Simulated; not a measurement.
# Ge3Si5 at 5 levels of theory: results, times and hardware

Ge3Si5 has 8 atoms, and is taken here as neutral and with spin multiplicity 1. A run at the CCSD(T)/def2-SVP level (186 basis functions) took 37 s, on 4 threads of an Intel Xeon 6975P-C (Granite Rapids), building on an earlier run. Every run below took under a minute.

Neighbour distances: Ge–Ge 2.56 Å, Ge–Si 2.46 to 2.82 Å, Si–Si 2.36 to 2.56 Å. Single points, computed with an electronic-structure code. Settings: no search from other starts; started from an earlier run. Each one ran with 4 threads of an Intel Xeon 6975P-C (Granite Rapids).

| Method | Basis | Energy (hartree) | Correlation energy (hartree) | HOMO–LUMO gap (eV) | Dipole (D) | Wall time | Notes |
| --- | --- | --- | --- | --- | --- | --- | --- |
| PBE-D4 | def2-TZVP (329 functions) | −7676.95284 | – | 0.64 | 0.50 | 4.8 s | also forces |
| r²SCAN-D4 | def2-TZVP (329 functions) | −7678.41008 | – | 0.73 | – | 9.5 s |  |
| PBE0-D4 | def2-TZVP (329 functions) | −7677.20129 | – | 1.85 | – | 13 s |  |
| B2PLYP | def2-TZVP (329 functions) | −7676.84461 | – | – | – | 17 s | 52 frozen orbitals |
| CCSD(T) | def2-SVP (186 functions) | −7670.61768 | −1.23344 | – | – | 37 s | 52 frozen orbitals |

No ratio to PBE-D4/def2-TZVP is drawn for the higher levels, since the runs differ in settings.

The CCSD(T)/def2-SVP run was launched with `dft run in.yaml --threads 4 --pin off --events-out ev --progress --plain --max-ram 4787MiB`.

Each time is the wall time of a single run on a host shared with other jobs, which makes it rough. The times of the program are those of a development build of December 2026. The results hold for the settings shown, and need not be converged.
